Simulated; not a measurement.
# Al2Si at 9 levels of theory: results, times and hardware

Al2Si has 3 atoms, and is taken here as neutral and with spin multiplicity 5, which need not be its ground state. A run at the RPA@PBE/cc-pVTZ level (102 basis functions) needed 3.1 s, on one NVIDIA H100 GPU and 2 threads of an AMD EPYC 7R13 (Zen 3). Every run below took under a minute.

Neighbour distances: Al–Si 2.53 Å. Single points, run with an electronic-structure code. Settings: cc-pVTZ (102 functions); unrestricted.

| Method | Energy (hartree) | Correlation energy (hartree) | Wall time | Hardware | Notes |
| --- | --- | --- | --- | --- | --- |
| LDA | −770.97969 | – | 2.4 s | 1 × NVIDIA H100 + 2 threads, AMD EPYC 7R13 (Zen 3) |  |
| PBE | −773.82236 | – | 3.0 s | 1 × NVIDIA H100 + 2 threads, AMD EPYC 7R13 (Zen 3) |  |
| r²SCAN | −774.14994 | – | 3.5 s | 1 × NVIDIA H100 + 2 threads, AMD EPYC 7R13 (Zen 3) | also forces |
| HF | −772.67649 | – | 11 s | 1 thread, AMD EPYC 7R13 (Zen 3) |  |
| B3LYP | −774.28528 | – | 1.9 s | 1 × NVIDIA H100 + 2 threads, AMD EPYC 7R13 (Zen 3) |  |
| PBE0 | −773.88443 | – | 2.3 s | 1 × NVIDIA H100 + 2 threads, AMD EPYC 7R13 (Zen 3) | also forces |
| ωB97M-V | −774.16994 | – | 4.1 s | 1 × NVIDIA H100 + 2 threads, AMD EPYC 7R13 (Zen 3) | also forces |
| B2PLYP | −773.87198 | – | 2.6 s | 1 × NVIDIA H100 + 2 threads, AMD EPYC 7R13 (Zen 3) | 15 frozen orbitals |
| RPA@PBE | −773.03985 | −0.39638 | 3.1 s | 1 × NVIDIA H100 + 2 threads, AMD EPYC 7R13 (Zen 3) | 15 frozen orbitals |

No ratio to PBE is drawn for the higher levels, because of different settings or searches for a lower state.

The RPA@PBE run was launched with `dft run in.yaml --threads 2 --pin off --events-out ev --progress --plain --max-ram 16896MiB --backend cuda --devices 0, --max-vram 18GiB`.

Times are wall-clock times, each measured once on a shared host, where other jobs can slow it. Other jobs may have used the GPU too. The times of the program are those of a development build of December 2026. Unless noted, its times include a search for a lower state from other starts. Results belong to these settings; their convergence is not shown here.
